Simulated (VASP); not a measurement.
RbFeF4 at 3 levels of theory: results, times and hardware

The system is a crystal of composition RbFeF4. A run at the r²SCAN+U level (6 atoms, 5×5×3 k mesh) needed 9.0 min in VASP, with 1 MPI rank on an Intel Xeon Platinum 8481C (Sapphire Rapids).

Cell: 6 atoms, space group P4/mmm, edges of 3.894, 3.894 and 6.378 Å, angles of 90°, 16.12 Å³ per atom. Single points with forces, stress and populations, run with VASP 6.6.1. Settings: spin-polarised.

Method    Basis                          k mesh  Gap (eV)  Pressure (GPa)  Largest force (eV/Å)  Net moment (μB)  Wall time  Hardware                                                 Notes
PBE       PAW (F, Fe_pv, Rb_sv), 520 eV  7×7×4   none      3.6             0.273                 4.94             3.9 min    1 MPI rank, Intel Xeon 6975P-C (Granite Rapids)
PBEsol    PAW (F, Fe, Rb_sv), 600 eV     6×6×4   none      0.2             0.010                 4.89             3.4 min    1 MPI rank, AMD EPYC (Zen 5)
r²SCAN+U  PAW (F, Fe, Rb_sv), 660 eV     5×5×3   2.61      −0.8            0.146                 5.00             9.0 min    1 MPI rank, Intel Xeon Platinum 8481C (Sapphire Rapids)  U = 2.5 eV on Fe

No ratio to PBE is drawn for r²SCAN+U, since the runs differ in hardware and settings. The time of r²SCAN+U includes a first step with PBE, which took 2.4 min.

Each step of the r²SCAN+U run was launched with:
    mpirun -np 1 vasp_std > vasp.out

Times are wall-clock times, each measured once on a host shared with other jobs, which makes it rough. Gaps are read on the k mesh, which can miss the band edges. The results hold for the settings shown, and need not be converged.
